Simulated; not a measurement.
# Timings for PbBrCl: PBE and HSE06

The system is a sheet of composition PbBrCl. A run at the HSE06 level (3 atoms, 6×6×1 k mesh) took 8.2 min, on 1 thread of an Intel Xeon 6975P-C (Granite Rapids).

Cell: 3 atoms, edges of 4.442, 4.442 and 30.577 Å, angles of 90°, 90° and 120°. Single points with forces, stress, bands on a path, DOS and populations, run with an electronic-structure code. Settings: plane waves to 420 eV with PAW; a 6×6×1 k mesh; no spin polarisation. Each run used 1 thread of an Intel Xeon 6975P-C (Granite Rapids).

| Method | Gap (eV) | Largest force (eV/Å) | Wall time | Notes |
| --- | --- | --- | --- | --- |
| PBE | 2.91 | 0.005 | 41 s | also Bader charges |
| HSE06 | 3.82 | 0.135 | 8.2 min | also fields on a grid |

No cost ratio is given, since the runs differ in settings. The gap is 0.91 eV wider with HSE06 than with PBE.

The HSE06 run was launched with `dft run input.yaml --threads 1 --pin off --max-ram 2560MiB --backend cpu --events-out ev --progress --plain --runs-dir out`.

Each time is the wall time of a single run on a host shared with other jobs, which makes it rough. The times of the program are those of a development build of December 2026. Gaps are read on the k mesh, which can miss the band edges. The results hold for the settings shown, and need not be converged.
